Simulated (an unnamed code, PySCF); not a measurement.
# ZnClF at 2 levels of theory: results, times and hardware

ZnClF has 3 atoms, and is taken here as neutral and with spin multiplicity 3, which need not be its ground state. A run at the PBE0-D4/def2-TZVPP level (137 basis functions) finished in 1.9 min in PySCF, on 1 thread of an Intel Xeon Platinum 8259CL (Cascade Lake).

Neighbour distances: Zn–Cl 2.09 Å, Zn–F 1.74 Å. Single point, computed with PySCF 2.14.0. Settings: def2-TZVPP (137 functions); unrestricted; density fitting. PBE0-D4 took 1.9 min on 1 thread of an Intel Xeon Platinum 8259CL (Cascade Lake). Result: energy −2338.87175 hartree, dipole 3.32 D.

Another geometry was used too. Neighbour distances: Zn–Cl 2.07 Å, Zn–F 1.68 Å. The geometry need not be a minimum. Single point, run with the unnamed code. Settings: aug-cc-pVDZ (109 functions); unrestricted; no search from other starts; LC-ωPBE. Result: energy −2338.94255 hartree.

The PBE0-D4/def2-TZVPP run was launched with `python input.py`.

Each time is the wall time of a single run on a shared host, where other jobs can slow it. The results hold for the settings shown, and need not be converged.
